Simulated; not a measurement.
# SrCaS2 at 7 levels of theory: results, times and hardware

The system is a crystal of composition SrCaS2. A run at the G₀W₀@PBE level (4 atoms, 4×4×2 k mesh) took 22 min, on 2 threads of an Arm Neoverse N1.

Cell: 4 atoms, space group P4/mmm, edges of 4.162, 4.162 and 5.882 Å, angles of 90°, 25.47 Å³ per atom. Single points, run with an electronic-structure code. Settings: no spin polarisation.

| Method | Basis | k mesh | Gap (eV) | Pressure (GPa) | Correlation energy (eV/atom) | Wall time | Hardware | Notes |
| --- | --- | --- | --- | --- | --- | --- | --- | --- |
| PBE | PAW, 420 eV | 6×6×4 | 2.42 | 0.4 | – | 7.3 s | 2 threads, Arm Neoverse N1 | also forces, stress and bands on a path |
| r²SCAN | PAW, 500 eV | 4×4×4 | 2.85 | 0.0 | – | 4.8 s | 4 threads, Arm Neoverse N1 | also forces and stress |
| HSE06 | PAW, 420 eV | 4×4×2 | 3.43 | 0.1 | – | 16 s | 4 threads, Arm Neoverse V2 | also forces, stress and bands on a path |
| PBE0 | PAW, 420 eV | 4×4×4 | 4.14 | −0.1 | – | 96 s | 2 threads, Arm Neoverse N1 | also forces, stress and bands on a path |
| RPA@PBE | norm-conserving potentials, 925 eV | 4×4×2 | – | – | −12.479 | 6.2 min | 1 × NVIDIA H100 + 2 threads, AMD EPYC 7R13 (Zen 3) | response to 193 eV, extrapolated |
| G₀W₀@PBE | PAW, 420 eV | 4×4×2 | 4.09 | – | – | 22 min | 2 threads, Arm Neoverse N1 | 754 empty bands; screening to 220 eV; contour deformation |

No ratio to PBE is drawn for the higher levels, since the runs differ in hardware or settings. The 4.09 eV of G₀W₀@PBE is a quasiparticle gap; its starting point has 2.41 eV.

The starting cell is the same as above. Relaxation of cell and atoms, computed with an electronic-structure code. Settings: plane waves to 420 eV with PAW; a 4×4×4 k mesh; no spin polarisation. HSE06 took 2.4 min on 2 threads of an Arm Neoverse N1. Result: relaxed volume 25.43 Å³/atom, gap 3.44 eV.

Starting cell: 4 atoms, space group P4/mmm, edges of 4.172, 4.172 and 5.897 Å, angles of 90°, 25.66 Å³ per atom. Relaxations of cell and atoms, computed with an electronic-structure code. Settings: a 6×6×4 k mesh; no spin polarisation. Each one ran with 2 threads of an Arm Neoverse N1.

| Method | Basis | Relaxed volume (Å³/atom) | Gap (eV) | Wall time |
| --- | --- | --- | --- | --- |
| PBEsol | PAW, 420 eV | 24.60 | 2.22 | 13 s |
| r²SCAN | PAW, 500 eV | 25.47 | 2.85 | 30 s |

No cost ratio is given, since the runs differ in settings.

The G₀W₀@PBE run was launched with `dft run input.yaml --threads 2 --pin off --max-ram 2211MiB --backend cpu --events-out ev --progress --plain --runs-dir out`.

Times are wall-clock times, each measured once on a host shared with other jobs, which makes it rough. Other jobs may have used the GPU too. The program was a development build of December 2026, and later builds may differ in speed. Gaps are read on the k mesh, which can miss the band edges. The results hold for the settings shown, and need not be converged.
